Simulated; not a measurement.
# What PBE and CCSD(T) cost for C2H5NZn

C2H5NZn (SMILES [CH2]1N[CH2][Zn]1) has 9 atoms, and is taken here as neutral and with spin multiplicity 1. A run at the CCSD(T)/def2-TZVPP level (227 basis functions) needed 59 s, on 4 threads of an Intel Xeon at 2.8 GHz. Every run below took under a minute.

Neighbour distances: Zn–C 2.31 Å, C–N 1.38 Å, N–H 1.01 Å, C–H 1.08 to 1.09 Å. Single points, computed with an electronic-structure code. Hardware for each run: 4 threads of an Intel Xeon at 2.8 GHz.

| Method | Basis | Energy (hartree) | Correlation energy (hartree) | HOMO–LUMO gap (eV) | Dipole (D) | Wall time | Notes |
| --- | --- | --- | --- | --- | --- | --- | --- |
| PBE-D4 | def2-TZVPP (227 functions) | −1912.91706 | – | 2.87 | 2.02 | 1.9 s | also forces |
| r²SCAN-D4 | def2-TZVPP (227 functions) | −1913.25092 | – | 3.06 | 2.18 | 3.1 s | also forces |
| B3LYP-D4 | def2-TZVPP (227 functions) | −1913.41126 | – | 4.01 | 1.93 | 3.4 s | also forces |
| PBE0-D4 | def2-TZVPP (227 functions) | −1912.93554 | – | 4.27 | – | 2.1 s |  |
| ωB97X-V | def2-TZVPP (227 functions) | −1913.11650 | – | 7.96 | – | 5.5 s |  |
| B2PLYP | def2-TZVPP (227 functions) | −1912.94422 | – | – | – | 4.4 s | 12 frozen orbitals |
| MP2 | def2-QZVPP (421 functions) | −1912.03927 | −1.15932 | – | – | 18 s | 12 frozen orbitals |
| CCSD(T) | def2-TZVPP (227 functions) | −1911.93306 | −1.10006 | – | – | 59 s | 12 frozen orbitals |

With matching settings and hardware, r²SCAN-D4/def2-TZVPP took about 1.7 times as long as PBE-D4/def2-TZVPP, and B3LYP-D4/def2-TZVPP about 1.8 times. No ratio to PBE-D4/def2-TZVPP is drawn for the other higher levels, since the runs differ in settings.

The CCSD(T)/def2-TZVPP run was launched with `dft run in.yaml --threads 4 --pin off --events-out ev --progress --plain --max-ram 10444MiB`.

Each time is the wall time of a single run on a host shared with other jobs, which makes it rough. The times of the program are those of a development build of December 2026. Unless noted, its times include a search for a lower state from other starts. Results belong to these settings; their convergence is not shown here.
